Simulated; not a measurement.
# How long does HSE06 take for Mo24HS48?

The system is a supercell of composition Mo24HS48 with a charge of +1 per cell. A run at the HSE06 level (73 atoms, 1×1×1 shifted k mesh) needed 34 s, on one NVIDIA H100 GPU and 4 threads of an AMD EPYC 7R13 (Zen 3), building on an earlier run. Every run below took under a minute.

Cell: 73 atoms, edges of 10.816, 10.816 and 12.083 Å, angles of 90°, 90° and 120°, 16.77 Å³ per atom. Single points with forces, run with an electronic-structure code. Settings: no spin polarisation. Hardware for each run: one NVIDIA H100 GPU and 4 threads of an AMD EPYC 7R13 (Zen 3).

| Method | Basis | k mesh | Gap (eV) | Largest force (eV/Å) | Wall time | Notes |
| --- | --- | --- | --- | --- | --- | --- |
| PBE | PAW (an earlier set), 420 eV | 2×2×2 shifted | 1.08 | 0.054 | 15 s | started from an earlier run; also populations and analysis of states |
| r²SCAN | PAW (an earlier set), 500 eV | 1×1×1 shifted | 1.68 | 0.318 | 6.1 s |  |
| HSE06 | PAW (an earlier set), 420 eV | 1×1×1 shifted | 2.18 | 0.563 | 34 s | started from an earlier run; also populations and analysis of states |

No ratio to PBE is drawn for r²SCAN or HSE06, since the runs differ in settings.

Each time is the wall time of a single run on a shared host, where other jobs can slow it. Other jobs may have used the GPU too. The program was a development build of December 2026, and later builds may differ in speed. Gaps lie between the cell's highest filled and lowest empty level on the k mesh. Results belong to these settings; their convergence is not shown here.
